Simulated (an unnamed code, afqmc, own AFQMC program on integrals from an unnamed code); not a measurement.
# Timings for WNH2: PBE and more

WNH2 has 4 atoms, and is taken here with a charge of +1 and with spin multiplicity 3, which need not be its ground state.

Neighbour distances: W–N 1.84 Å, N–H 1.02 Å. Single points, run with the unnamed code. Settings: def2-SVP (56 functions); unrestricted; core potential. Each one ran with 1 thread of an Arm Neoverse V1.

| Method | Energy (hartree) | Correlation energy (hartree) | Wall time | Notes |
| --- | --- | --- | --- | --- |
| PBE | −122.59146 | – | 22 s |  |
| r²SCAN | −122.62971 | – | 83 s | also forces |
| HF | −121.65730 | – | 5.5 s |  |
| B3LYP | −122.64365 | – | 25 s |  |
| CAM-B3LYP | −122.53685 | – | 27 s |  |
| r²SCAN0 | −122.56611 | – | 46 s |  |
| B2PLYP | −122.35886 | – | 30 s | 5 frozen orbitals |
| RPA@PBE | −122.07659 | −0.44959 | 23 s | 5 frozen orbitals |

No ratio to PBE is drawn for the higher levels, because of different settings or searches for a lower state. ⟨S²⟩ of the unrestricted determinant reaches 3.00, against 2.00 for a pure spin state.

Another geometry was used too. Neighbour distances: W–N 1.86 Å, N–H 1.02 Å. Single point, computed with afqmc (an in-house AFQMC program). Settings: def2-SVP (56 functions); restricted open-shell; 12 correlated electrons; integrals made beforehand. AFQMC/CISD (phaseless, with the CISD trial state; statistical error 0.30 millihartree) result: energy −121.93120 hartree.

The AFQMC/CISD run was launched with `afqmc ham --method phaseless --trial cisd --walkers 4000 --populations 20 --least-time 60 --time-step 0.005 --steps-per-block 50 --equilibration-blocks 40 --max-blocks 4000 --target-error 0.00021 --factor-cut 1e-05 --start spin_pure --seed 6643 --release-times 0.24,0.6,1.2,2,3,4.2 --release-step 0.04 --release-every 3 --taylor-order 6`.

Times are wall-clock times, each measured once on a shared host, where other jobs can slow it. The unnamed code was a development build of December 2026, and later builds may differ in speed. Unless noted, its times include a search for a lower state from other starts. Results belong to these settings; their convergence is not shown here.
